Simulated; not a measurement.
The cost of calculations on C6H14AlO2

C6H14AlO2 has 23 atoms, and is taken here as neutral and with spin multiplicity 2. A run at the CCSD(T)/def2-TZVP level (356 basis functions) finished in 66 s, on one NVIDIA H100 GPU and 5 threads of an AMD EPYC 7R13 (Zen 3). Every run below took under five minutes.

Neighbour distances: Al–O 1.70 Å, C–O 1.40 Å, C–C 1.52 Å, C–H 1.10 to 1.11 Å. Single points, computed with an electronic-structure code. Settings: unrestricted. Each one ran with one NVIDIA H100 GPU and 5 threads of an AMD EPYC 7R13 (Zen 3).

Method     Basis                      Energy (hartree)  Dipole (D)  Wall time  Notes
LDA        def2-TZVPP                 −625.80594        1.03        10 s       also forces
PBE-D4     def2-TZVPP                 −629.55851        0.99        9.6 s      also forces
B97M-V     def2-TZVPP                 −630.07548        1.19        16 s       also forces
r²SCAN-D4  def2-TZVPP                 −629.93342        1.06        11 s       also forces
B3LYP-D4   def2-TZVPP                 −630.24043        1.22        9.7 s      also forces
PBE0-D4    def2-TZVPP                 −629.62014        1.16        12 s       also forces
ωB97M-V    def2-TZVPP                 −629.97513        1.34        15 s       also forces
B2PLYP     def2-TZVPP                 −629.73410        –           16 s
MP2        def2-TZVPP                 −628.82181        –           7.0 s
CCSD(T)    def2-TZVP (356 functions)  −628.91838        –           66 s

No ratio to PBE-D4/def2-TZVPP is drawn for the higher levels, because of different settings or searches for a lower state. A busy host probably lengthened the runs of LDA/def2-TZVPP, PBE0-D4/def2-TZVPP and B2PLYP/def2-TZVPP.

Times are wall-clock times, each measured once on a shared host, where other jobs can slow it. Other jobs may have used the GPU too. The times of the program are those of a development build of December 2026. Unless noted, its times include a search for a lower state from other starts. The results hold for the settings shown, and need not be converged.
